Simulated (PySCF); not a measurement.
# Timings for C5H4F3O: WP04 and PBE0

C5H4F3O (SMILES [O-]C1(C(F)=C(F)F)CC1) has 13 atoms, and is taken here with a charge of −1 and with spin multiplicity 1. An NMR calculation at the PBE0/pcSseg-1 level (173 basis functions) took 22 s in PySCF, on 1 thread of an Arm Neoverse V2.

Neighbour distances: C–F 1.34 to 1.36 Å, C–O 1.29 Å, C–C 1.33 to 1.53 Å, C–H 1.08 Å. NMR calculations with field gradients, run with PySCF 2.14.0 (with in-house routines). Settings: density fitting. Hardware for each run: 1 thread of an Arm Neoverse V2.
- PBE0 (pcSseg-1, 173 functions; also fields on a grid): 22 s; mean C shielding 102.7 ppm, mean H shielding 31.80 ppm, HOMO–LUMO gap 5.36 eV
- WP04 (pcSseg-0, 89 functions; also a triplet excitation): 7.9 s; mean C shielding 91.6 ppm, mean H shielding 33.12 ppm, HOMO–LUMO gap 3.72 eV

No cost ratio is given, since the runs differ in settings.

Each time is the wall time of a single run on a host shared with other jobs, which makes it rough. Results belong to these settings; their convergence is not shown here.
